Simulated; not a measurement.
# CH5AlSSi: results and run times by method

CH5AlSSi has 9 atoms, and is taken here with a charge of −1 and with spin multiplicity 2. A run at the r²SCAN50/6-31++G** level (114 basis functions) took 13 s, on 2 threads of an Intel Xeon 6975P-C (Granite Rapids).

Neighbour distances include: Si–S 1.96 Å, Al–S 2.24 Å, Al–Si 2.83 Å, C–S 1.81 Å. The geometry need not be a minimum. Single points with forces, computed with an electronic-structure code. Each run used 2 threads of an Intel Xeon 6975P-C (Granite Rapids).
- BLYP-D4 (def2-TZVPD, 214 functions; unrestricted): 11 s; energy −971.16528 hartree
- r²SCAN50 (6-31++G**, 114 functions; restricted open-shell): 13 s; energy −970.95857 hartree

No ratio is drawn from the two times, since the runs differ in settings.

The r²SCAN50/6-31++G** run was launched with `dft run in.yaml --threads 2 --pin off --events-out ev --progress --plain --max-ram 4352MiB`.

Times are wall-clock times, each measured once on a shared host, where other jobs can slow it. The program was a development build of December 2026, and later builds may differ in speed. Unless noted, its times include a search for a lower state from other starts. The results hold for the settings shown, and need not be converged.
